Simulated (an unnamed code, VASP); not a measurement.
PdGeS3: results and run times by method

The system is a crystal of composition PdGeS3. A relaxation of cell and atoms at the r²SCAN+rVV10 level (5 atoms, 6×6×6 k mesh) finished in 11 min in VASP, with 1 MPI rank on an Intel Xeon.

Starting cell: 5 atoms, space group Pm-3m, edges of 4.626 Å, angles of 90°, 19.80 Å³ per atom. Relaxation of cell and atoms, run with VASP 6.6.1. Settings: plane waves to 550 eV with PAW (Ge_d, Pd, S); a 6×6×6 k mesh; no spin polarisation. r²SCAN+rVV10 took 11 min with 1 MPI rank on an Intel Xeon. Result: relaxed volume 20.25 Å³/atom, no gap.

The time of r²SCAN+rVV10 includes a first relaxation with PBE, which took 2.4 min.

Starting cell: 5 atoms, space group Pm-3m, edges of 4.850 Å, angles of 90°, 22.81 Å³ per atom. Relaxation of cell and atoms, computed with the unnamed code. Further output: fields on a grid. Settings: plane waves to 420 eV with PAW; a 4×4×4 k mesh; no spin polarisation; PBEsol. Result: relaxed volume 19.80 Å³/atom, no gap.

Each step of the r²SCAN+rVV10 run was launched with:
    mpirun -np 1 vasp_std > vasp.out

Times are wall-clock times, each measured once on a shared host, where other jobs can slow it. The results hold for the settings shown, and need not be converged.
